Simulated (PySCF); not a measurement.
# C3H4F4O at 2 levels of theory: results, times and hardware

C3H4F4O (SMILES OCC(F)C(F)(F)F) has 12 atoms, and is taken here as neutral and with spin multiplicity 1. An NMR calculation at the PBE0/pcSseg-1 level (156 basis functions) finished in 17 s in PySCF, on 1 thread of an Intel Xeon Platinum 8581C (Emerald Rapids).

Neighbour distances include: C–F 1.33 to 1.38 Å, C–O 1.39 Å, C–C 1.51 to 1.52 Å, O–H 0.96 Å. TDDFT calculation with polarisability, computed with PySCF 2.14.0 (with in-house routines). Settings: def2-SVPD (207 functions); density fitting; continuum solvent, chloroform. CAM-B3LYP (6 singlets) took 36 s on 1 thread of an Intel Xeon Platinum 8581C (Emerald Rapids). Result: lowest singlet excitation 7.67 eV, HOMO–LUMO gap 11.15 eV.

The geometry is the same as above. NMR calculation, run with PySCF 2.14.0 (with in-house routines). Settings: pcSseg-1 (156 functions); density fitting; continuum solvent, water. PBE0 took 17 s on 1 thread of an Intel Xeon Platinum 8581C (Emerald Rapids). Result: mean C shielding 90.4 ppm, mean H shielding 27.56 ppm, HOMO–LUMO gap 9.86 eV.

Times are wall-clock times, each measured once on a host shared with other jobs, which makes it rough. Results belong to these settings; their convergence is not shown here.
